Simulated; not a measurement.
C3H4ClFSi: results and run times by method

C3H4ClFSi has 10 atoms, and is taken here with a charge of +1 and with spin multiplicity 2. A run at the ωB97/x2c-TZVPPall level (264 basis functions) finished in 67 s, on 4 threads of an Arm Neoverse V1.

Neighbour distances include: Si–Cl 2.04 Å, Si–F 1.59 Å, Si–C 1.81 to 1.84 Å, C–C 1.21 Å. Single point with forces, run with an electronic-structure code. Settings: x2c-TZVPPall (264 functions); unrestricted. ωB97 took 67 s on 4 threads of an Arm Neoverse V1. Result: energy −968.17480 hartree.

Another geometry was used too. Neighbour distances include: Si–Cl 2.03 Å, Si–F 1.64 Å, Si–C 1.80 to 1.87 Å, C–C 1.13 Å. The geometry need not be a minimum. Single point, run with an electronic-structure code. Settings: cc-pVDZ (112 functions); restricted open-shell; density fitting. LDA took 7.5 s on 4 threads of an Arm Neoverse V1. Result: energy −961.52686 hartree.

The ωB97/x2c-TZVPPall run was launched with:
    dft run in.yaml --threads 4 --pin off --events-out ev --progress --plain --max-ram 10444MiB

Each time is the wall time of a single run on a shared host, where other jobs can slow it. The times of the program are those of a development build of December 2026. Unless noted, its times include a search for a lower state from other starts. The results hold for the settings shown, and need not be converged.
